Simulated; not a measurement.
# The cost of calculations on AlSi2NH4

AlSi2NH4 has 8 atoms, and is taken here as neutral and with spin multiplicity 1. A run at the CCSD(T)/def2-SVP level (88 basis functions) needed 3.3 s, on 1 thread of an Intel Xeon 6975P-C (Granite Rapids).

Neighbour distances include: Si–Si 2.63 Å, Al–Si 2.41 to 2.67 Å, Si–N 1.72 to 1.81 Å, Si–H 1.53 Å. Single points, computed with an electronic-structure code. Each one ran with 1 thread of an Intel Xeon 6975P-C (Granite Rapids).

| Method | Basis | Energy (hartree) | Correlation energy (hartree) | HOMO–LUMO gap (eV) | Dipole (D) | Wall time | Notes |
| --- | --- | --- | --- | --- | --- | --- | --- |
| PBE0 | def2-TZVPD (202 functions) | −878.16964 | – | 3.58 | 2.31 | 6.9 s | also forces |
| MP2 | def2-TZVPP (213 functions) | −877.08202 | −0.51893 | – | – | 7.5 s | 16 frozen orbitals |
| CCSD(T) | def2-SVP (88 functions) | −876.69200 | −0.48717 | – | – | 3.3 s | 16 frozen orbitals |

No ratio to PBE0/def2-TZVPD is drawn for MP2/def2-TZVPP or CCSD(T)/def2-SVP, since the runs differ in settings.

The CCSD(T)/def2-SVP run was launched with `dft run input.yaml --threads 1 --pin off --max-ram 2610MiB --events-out events.jsonl --progress --plain --runs-dir runs`.

Each time is the wall time of a single run on a host shared with other jobs, which makes it rough. The program was a development build of December 2026, and later builds may differ in speed. Unless noted, its times include a search for a lower state from other starts. Results belong to these settings; their convergence is not shown here.
